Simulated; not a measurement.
# Timings for Ba7Zr8BiO23: PBEsol and r²SCAN

The system is a supercell of composition Ba7Zr8BiO23. A run at the r²SCAN level (39 atoms, 1×1×1 shifted k mesh) took 40 s, on 7 threads of an Arm Neoverse V2. Every run below took under five minutes.

Starting cell: 39 atoms, edges of 8.362 Å, angles of 90°, 14.99 Å³ per atom. Relaxation of the atoms, computed with an electronic-structure code. Further output: populations. Settings: plane waves to 420 eV with PAW; a 1×1×1 shifted k mesh; spin-polarised; symmetry off. PBEsol took 3.0 min on 7 threads of an Arm Neoverse V2. Result: gap 0.48 eV, net moment 1.00 μB.

Cell: 39 atoms, edges of 8.362 Å, angles of 90°, 14.99 Å³ per atom. Its atoms' positions may differ from those above. Single point with forces, populations and analysis of states, computed with an electronic-structure code. Settings: plane waves to 500 eV with PAW; a 1×1×1 shifted k mesh; spin-polarised; symmetry off. r²SCAN took 40 s on 7 threads of an Arm Neoverse V2. Result: gap 1.15 eV, largest force 0.100 eV/Å, net moment 1.00 μB.

The r²SCAN run was launched with `dft run in.yaml --threads 7 --pin off --max-ram 13300MiB --runs-dir r --events-out ev --progress --plain`.

Each time is the wall time of a single run on a host shared with other jobs, which makes it rough. The times of the program are those of a development build of December 2026. With spin, its times can include a search for a lower state. Gaps lie between the cell's highest filled and lowest empty level on the k mesh. The 1×1×1 mesh is coarse, and a denser one would cost more. The results hold for the settings shown, and need not be converged.
